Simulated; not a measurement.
# Timings for C16H30CoN2O4: PBE, RPA@PBE and more

C16H30CoN2O4 has 53 atoms, and is taken here as neutral and with spin multiplicity 4, which need not be its ground state. A run at the RPA@PBE/def2-SVP level (489 basis functions) needed 38 s, on one NVIDIA H100 GPU and 2 threads of an AMD EPYC 7R13 (Zen 3), building on an earlier run.

Neighbour distances include: Co–O 2.03 to 2.04 Å, Co–N 2.24 Å, C–O 1.28 Å, C–N 1.47 Å. Single points, run with an electronic-structure code. Settings: unrestricted; no search from other starts; started from an earlier run. Each run used one NVIDIA H100 GPU and 2 threads of an AMD EPYC 7R13 (Zen 3).

| Method | Basis | Energy (hartree) | Correlation energy (hartree) | Dipole (D) | Wall time | Notes |
| --- | --- | --- | --- | --- | --- | --- |
| PBE-D4 | def2-TZVP (907 functions) | −2419.99508 | – | 2.20 | 19 s | density fitting; also forces |
| r²SCAN-D4 | def2-TZVP (907 functions) | −2420.90545 | – | – | 26 s | density fitting |
| HF | def2-TZVP (907 functions) | −2413.61170 | – | – | 23 s | density fitting |
| B3LYP-D4 | def2-TZVP (907 functions) | −2421.62121 | – | – | 33 s | density fitting |
| PBE0-D4 | def2-TZVP (907 functions) | −2420.07622 | – | – | 23 s | density fitting |
| MP2 | def2-SVP (489 functions) | −2415.92300 | −3.61968 | – | 30 s | 27 frozen orbitals |
| RPA@PBE | def2-SVP (489 functions) | −2417.82387 | −5.85281 | – | 38 s | 27 frozen orbitals |

No ratio to PBE-D4/def2-TZVP is drawn for the higher levels, since the runs differ in settings. A busy host probably lengthened the run of RPA@PBE/def2-SVP.

The RPA@PBE/def2-SVP run was launched with `dft run in.yaml --threads 2 --pin off --events-out ev --progress --plain --max-ram 32768MiB --backend cuda --devices 0, --max-vram 18GiB`.

Times are wall-clock times, each measured once on a shared host, where other jobs can slow it. Other jobs may have used the GPU too. The program was a development build of December 2026, and later builds may differ in speed. Results belong to these settings; their convergence is not shown here.
